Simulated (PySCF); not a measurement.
# How long does PBE0 take for C5H7B2NO3?

C5H7B2NO3 (SMILES COc1ccnbc1B(O)O) has 18 atoms, and is taken here as neutral and with spin multiplicity 1. A run at the PBE0/def2-SVP level (189 basis functions) took 9.3 s in PySCF, on 1 thread of an AMD EPYC 9R45 (Zen 5). Every run below took under a minute.

Neighbour distances include: C–O 1.37 to 1.41 Å, C–N 1.33 Å, B–O 1.36 Å, C–C 1.38 to 1.42 Å. Single point, run with PySCF 2.14.0 (with in-house routines). Settings: def2-SVP (189 functions); density fitting. PBE0 took 9.3 s on 1 thread of an AMD EPYC 9R45 (Zen 5). Result: energy −523.97662 hartree, HOMO–LUMO gap 5.30 eV, dipole 3.46 D.

The geometry is the same as above. NMR calculation, computed with PySCF 2.14.0 (with in-house routines). Settings: 6-31G* (168 functions); density fitting. KT2 took 33 s on 1 thread of an AMD EPYC 9R45 (Zen 5). Result: mean C shielding 90.0 ppm, mean H shielding 27.55 ppm, HOMO–LUMO gap 3.13 eV.

Times are wall-clock times, each measured once on a shared host, where other jobs can slow it. Results belong to these settings; their convergence is not shown here.
